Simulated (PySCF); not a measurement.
Timings for C4H12GeSi: KT2 and PBE0

C4H12GeSi (SMILES [GeH3][CH2][SiH2]C1CC1) has 18 atoms, and is taken here as neutral and with spin multiplicity 1. An NMR calculation at the PBE0/pcSseg-1 level (193 basis functions) took 59 s in PySCF, on 1 thread of an Arm Neoverse N1. Every run below took under five minutes.

Neighbour distances include: Ge–C 1.96 Å, Si–C 1.87 to 1.88 Å, C–C 1.49 to 1.51 Å, Ge–H 1.54 Å. NMR calculations, computed with PySCF 2.14.0 (with in-house routines). Settings: pcSseg-1 (193 functions); density fitting. Each one ran with 1 thread of an Arm Neoverse N1.

Method  Mean C shielding (ppm)  Mean H shielding (ppm)  HOMO–LUMO gap (eV)  Wall time  Notes
KT2     184.1                   29.32                   6.74                62 s
PBE0    186.1                   29.47                   8.96                59 s       also field gradients

No cost ratio is given, since the runs differ in settings.

Each time is the wall time of a single run on a host shared with other jobs, which makes it rough. The results hold for the settings shown, and need not be converged.
